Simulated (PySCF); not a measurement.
# C5H7FO2: results and run times by method

C5H7FO2 (SMILES C=CC1OCOC1F) has 15 atoms, and is taken here as neutral and with spin multiplicity 1. A run at the B3LYP/def2-SVP level (147 basis functions) took 7.3 s in PySCF, on 1 thread of an Arm Neoverse V2.

Neighbour distances: C–F 1.38 Å, C–O 1.37 to 1.42 Å, C–C 1.32 to 1.56 Å, C–H 1.08 to 1.11 Å. Single points, computed with PySCF 2.14.0 (with in-house routines). Settings: density fitting. Each run used 1 thread of an Arm Neoverse V2.
- B3LYP (def2-SVP, 147 functions; continuum solvent, tetrahydrofuran): 7.3 s; energy −444.66227 hartree, HOMO–LUMO gap 7.54 eV, dipole 1.03 D
- BHandHLYP (cc-pVDZ, 147 functions; continuum solvent, methanol): 7.2 s; energy −444.79171 hartree, HOMO–LUMO gap 10.25 eV, dipole 1.16 D

No ratio is drawn from the two times, since the runs differ in settings.

Each time is the wall time of a single run on a shared host, where other jobs can slow it. Results belong to these settings; their convergence is not shown here.
